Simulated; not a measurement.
# The cost of calculations on P7

P7 has 7 atoms, and is taken here with a charge of +1 and with spin multiplicity 1. A run at the CCSD(T)/def2-SVP level (126 basis functions) finished in 5.5 s, on 4 threads of an Arm Neoverse V2, building on an earlier run.

Neighbour distances: P–P 2.27 to 2.53 Å. Single points, run with an electronic-structure code. Settings: no search from other starts; started from an earlier run. Each one ran with 4 threads of an Arm Neoverse V2.

| Method | Basis | Energy (hartree) | Correlation energy (hartree) | HOMO–LUMO gap (eV) | Wall time | Notes |
| --- | --- | --- | --- | --- | --- | --- |
| PBE-D4 | def2-TZVP (259 functions) | −2388.31476 | – | 2.88 | 3.8 s | also forces |
| r²SCAN-D4 | def2-TZVP (259 functions) | −2389.17861 | – | 3.17 | 8.0 s |  |
| PBE0-D4 | def2-TZVP (259 functions) | −2388.47983 | – | 4.63 | 8.0 s |  |
| ωB97X-V | def2-TZVP (259 functions) | −2388.93577 | – | 8.68 | 14 s |  |
| B2PLYP | def2-TZVP (259 functions) | −2388.48022 | – | – | 10 s | 35 frozen orbitals |
| MP2 | def2-TZVP (259 functions) | −2386.00772 | −1.01593 | – | 5.5 s | 35 frozen orbitals |
| CCSD(T) | def2-SVP (126 functions) | −2385.03275 | −0.89563 | – | 5.5 s | 35 frozen orbitals |

No ratio to PBE-D4/def2-TZVP is drawn for the higher levels, since the runs differ in settings.

The CCSD(T)/def2-SVP run was launched with `dft run in.yaml --threads 4 --pin off --events-out ev --progress --plain --max-ram 4787MiB`.

Each time is the wall time of a single run on a shared host, where other jobs can slow it. The program was a development build of December 2026, and later builds may differ in speed. The results hold for the settings shown, and need not be converged.
